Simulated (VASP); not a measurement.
# The cost of calculations on UCr2O6

The system is a crystal of composition UCr2O6. A run at the r²SCAN level (9 atoms, 4×4×4 k mesh) needed 17 min in VASP, with 1 MPI rank on an Intel Xeon Platinum 8559C (Emerald Rapids).

Cell: 9 atoms, space group P-31m, edges of 4.964, 4.964 and 4.615 Å, angles of 90°, 90° and 120°, 10.94 Å³ per atom. Single point with forces, stress and populations, computed with VASP 6.6.1. Settings: plane waves to 600 eV with PAW (Cr_pv, O, U); a 4×4×4 k mesh; spin-polarised. PBEsol took 7.5 min with 1 MPI rank on an Intel Xeon Platinum 8488C (Sapphire Rapids). Result: no gap, pressure −5.2 GPa, largest force 0.168 eV/Å, net moment 0.53 μB.

Another cell: 9 atoms, space group P-31m, edges of 5.061, 5.061 and 4.688 Å, angles of 90°, 90° and 120°, 11.56 Å³ per atom. Single point with forces and stress, run with VASP 6.6.1. Settings: plane waves to 800 eV with PAW (Cr_pv, O, U); a 4×4×4 k mesh; no spin polarisation. r²SCAN took 17 min with 1 MPI rank on an Intel Xeon Platinum 8559C (Emerald Rapids). Result: no gap, pressure −14.1 GPa, largest force 0.518 eV/Å.

The forces show that the atoms are well away from equilibrium. The time of r²SCAN includes a first step with PBE, which took 7.6 min.

Each step of the r²SCAN run was launched with `mpirun -np 1 vasp_std > vasp.out`.

Times are wall-clock times, each measured once on a host shared with other jobs, which makes it rough. Some runs may not have reached the lowest state. The results hold for the settings shown, and need not be converged.
